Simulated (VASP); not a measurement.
KB6H6: results and run times by method

The system is a periodic cell of composition KB6H6. A run at the r²SCAN level (26 atoms, 6×6×6 k mesh) took 19 min in VASP, with 1 MPI rank on an Intel Xeon Platinum 8488C (Sapphire Rapids).

Cell: 26 atoms, space group Fm-3, edges of 7.451 Å, angles of 60°, 11.25 Å³ per atom. Single points with forces, stress and field gradients, run with VASP 6.6.1. Settings: no spin polarisation.

Method  Basis                     k mesh  Gap (eV)  Pressure (GPa)  Largest force (eV/Å)  Wall time  Hardware
LDA     PAW (B, H, K_sv), 420 eV  6×6×6   5.44      −2.1            0.605                 6.0 min    1 MPI rank, Intel Xeon Platinum 8375C (Ice Lake)
PBE     PAW (B, H, K_sv), 520 eV  5×5×5   5.71      0.9             0.116                 23 min     1 MPI rank, Intel Xeon Platinum 8259CL (Cascade Lake)
r²SCAN  PAW (B, H, K_sv), 520 eV  6×6×6   6.13      −0.2            0.019                 19 min     1 MPI rank, Intel Xeon Platinum 8488C (Sapphire Rapids)

No ratio to PBE is drawn for r²SCAN, since the runs differ in hardware and settings. The time of r²SCAN includes a first step with PBE, which took 5.5 min.

Each step of the r²SCAN run was launched with:
    mpirun -np 1 vasp_std > vasp.out

Times are wall-clock times, each measured once on a host shared with other jobs, which makes it rough. Gaps are read on the k mesh, which can miss the band edges. Results belong to these settings; their convergence is not shown here.
